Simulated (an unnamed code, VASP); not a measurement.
# What r²SCAN cost for Si2O

The system is a crystal of composition Si2O. A relaxation of cell and atoms at the r²SCAN level (3 atoms, 12×12×6 k mesh) took 56 s in the unnamed code, on 1 thread of an Arm Neoverse V2.

Starting cell: 3 atoms, space group P-3m1, edges of 2.452, 2.452 and 4.038 Å, angles of 90°, 90° and 120°, 7.01 Å³ per atom. Relaxation of cell and atoms, run with the unnamed code. Settings: plane waves to 500 eV with PAW; a 12×12×6 k mesh; no spin polarisation. r²SCAN took 56 s on 1 thread of an Arm Neoverse V2. Result: relaxed volume 11.17 Å³/atom, no gap.

Starting cell: 3 atoms, space group P-3m1, edges of 2.751, 2.751 and 5.317 Å, angles of 90°, 90° and 120°, 11.62 Å³ per atom. Relaxation of cell and atoms, run with VASP 6.6.1. Settings: plane waves to 600 eV with PAW (O, Si); an 18×18×8 k mesh; no spin polarisation; PBE with 1 MPI rank on an Intel Xeon Platinum 8488C (Sapphire Rapids). Result: relaxed volume 11.65 Å³/atom, no gap.

The r²SCAN run was launched with `dft run input.yaml --threads 1 --pin off --max-ram 2560MiB --backend cpu --events-out ev --progress --plain --runs-dir out`.

Each time is the wall time of a single run on a host shared with other jobs, which makes it rough. The unnamed code was a development build of December 2026, and later builds may differ in speed. Results belong to these settings; their convergence is not shown here.
